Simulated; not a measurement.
# CH4F at 12 levels of theory: results, times and hardware

CH4F has 6 atoms, and is taken here as neutral and with spin multiplicity 2. A run at the CCSD(T)/def2-TZVPP level (118 basis functions) finished in 15 s, on 2 threads of an Arm Neoverse V2. Every run below took under a minute.

Neighbour distances: C–F 1.38 Å, C–H 1.09 Å. No bond of normal length joins CH3F and H, which come within 2.93 Å. Single points, run with an electronic-structure code. Settings: unrestricted. Hardware for each run: 2 threads of an Arm Neoverse V2.

| Method | Basis | Energy (hartree) | Correlation energy (hartree) | Wall time | Notes |
| --- | --- | --- | --- | --- | --- |
| BLYP-D4 | def2-TZVPP (118 functions) | −140.27215 | – | 1.2 s |  |
| PBE-D4 | def2-TZVPP (118 functions) | −140.14883 | – | 1.1 s |  |
| B97M-V | def2-TZVPP (118 functions) | −140.26363 | – | 3.8 s |  |
| r²SCAN-D4 | def2-TZVPP (118 functions) | −140.23289 | – | 1.9 s |  |
| HF | STO-3G (14 functions) | −137.63491 | – | 0.05 s |  |
| B3LYP-D4 | def2-TZVPP (118 functions) | −140.31246 | – | 1.4 s |  |
| PBE0-D4 | def2-TZVPP (118 functions) | −140.15722 | – | 1.1 s |  |
| ωB97M-V | def2-TZVPP (118 functions) | −140.24159 | – | 3.4 s |  |
| B2PLYP | def2-TZVPP (118 functions) | −140.20822 | – | 1.8 s | 2 frozen orbitals |
| MP2 | def2-QZVPP (234 functions) | −140.07729 | −0.46865 | 4.0 s | 2 frozen orbitals |
| RPA@PBE | def2-TZVPP (118 functions) | −140.28966 | −0.71034 | 1.6 s | 2 frozen orbitals |
| CCSD(T) | def2-TZVPP (118 functions) | −140.06408 | −0.46222 | 15 s | 2 frozen orbitals |

No ratio to PBE-D4/def2-TZVPP is drawn for the higher levels, because of different settings or searches for a lower state.

The CCSD(T)/def2-TZVPP run was launched with `dft run in.yaml --threads 2 --pin off --events-out ev --progress --plain --max-ram 4352MiB`.

Each time is the wall time of a single run on a host shared with other jobs, which makes it rough. The program was a development build of December 2026, and later builds may differ in speed. Unless noted, its times include a search for a lower state from other starts. Results belong to these settings; their convergence is not shown here.
